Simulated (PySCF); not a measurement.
What HF and TPSSh cost for NdH4O4

NdH4O4 has 9 atoms, and is taken here as neutral and with spin multiplicity 1. A run at the TPSSh level (106 basis functions) took 9.7 s in PySCF, on 2 threads of an Arm Neoverse V2, building on an earlier run.

Neighbour distances: Nd–O 2.05 Å, O–H 0.96 Å. Single points with forces, computed with PySCF 2.14.0. Settings: Nd lcecp-2-SVP with ECP48, O def2-SVP, H def2-SVP (106 functions); density fitting; 2 f electrons in the core, outside the multiplicity; started from an earlier run. Hardware for each run: 2 threads of an Arm Neoverse V2.

Method  Energy (hartree)  HOMO–LUMO gap (eV)  Wall time
HF      −341.23430        14.45               3.3 s
TPSSh   −343.26633        7.11                9.7 s

No ratio is drawn from the two times, because of a start from an earlier run.

The TPSSh run was launched with:
    OMP_NUM_THREADS=2 python run.py

Each time is the wall time of a single run on a host shared with other jobs, which makes it rough. The results hold for the settings shown, and need not be converged.
